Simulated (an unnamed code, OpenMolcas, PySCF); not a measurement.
# The cost of calculations on NH3S

NH3S has 5 atoms, and is taken here with a charge of +1 and with spin multiplicity 2.

Neighbour distances: N–S 1.72 Å, S–H 1.34 Å, N–H 1.01 Å. Single points, run with the unnamed code. Settings: STO-3G (17 functions); unrestricted. Each run used 1 thread of an Arm Neoverse V1.

| Method | Energy (hartree) | Correlation energy (hartree) | Wall time | Notes |
| --- | --- | --- | --- | --- |
| PBE | −449.03842 | – | 2.7 s |  |
| revPBE | −449.20803 | – | 2.6 s |  |
| r²SCAN | −449.24716 | – | 8.4 s |  |
| HF | −448.38317 | – | 0.12 s |  |
| B3LYP | −449.28347 | – | 3.3 s |  |
| HSE06 | −449.08883 | – | 3.9 s |  |
| ωB97M-V | −449.31226 | – | 31 s |  |
| B2PLYP | −449.03748 | – | 2.0 s | 6 frozen orbitals |
| MP2 | −448.45282 | −0.06965 | 0.14 s | 6 frozen orbitals |
| CCSD(T) | −448.47999 | −0.09681 | 0.22 s | 6 frozen orbitals |
| CCSDT | −448.48024 | −0.09707 | 0.60 s | 6 frozen orbitals |
| CCSDT(Q) | −448.48032 | −0.09715 | 0.80 s | 6 frozen orbitals |
| CCSDTQ | −448.48033 | −0.09716 | 29 s | 6 frozen orbitals |
| full CI | −448.48033 | – | 1.3 s | 6 frozen orbitals |

No ratio to PBE is drawn for the higher levels, because of different settings or searches for a lower state. CCSDTQ lies 0.34 millihartree below CCSD(T).

The geometry is the same as above. Single points, run with PySCF 2.14.0. Settings: def2-TZVPP (115 functions); unrestricted. Hardware for each run: 1 thread of an Arm Neoverse V1.

| Method | Energy (hartree) | Correlation energy (hartree) | Notes |
| --- | --- | --- | --- |
| PBE | −454.17444 | – |  |
| r²SCAN | −454.35237 | – |  |
| PBE0 | −454.20748 | – |  |
| B2PLYP | −454.23842 | – | 6 frozen orbitals |
| CCSD(T) | −453.82998 | −0.40348 | 6 frozen orbitals |

The geometry is the same as above. Single points, run with OpenMolcas 26.06. Settings: STO-3G (17 functions). Each one ran with 1 thread of an Arm Neoverse V1.

| Method | Energy (hartree) | Notes |
| --- | --- | --- |
| PBE | −449.02351 | unrestricted |
| r²SCAN | −449.24719 | unrestricted |
| HF | −448.38317 | unrestricted |
| PBE0 | −449.09851 | unrestricted |
| CCSD(T) | −448.48025 | 6 frozen orbitals; restricted open-shell |

The CCSD(T)/def2-TZVPP run was launched with `OMP_NUM_THREADS=1 python calc.py`.

Times are wall-clock times, each measured once on a shared host, where other jobs can slow it. The unnamed code was a development build of December 2026, and later builds may differ in speed. Unless noted, its times include a search for a lower state from other starts. The results hold for the settings shown, and need not be converged.
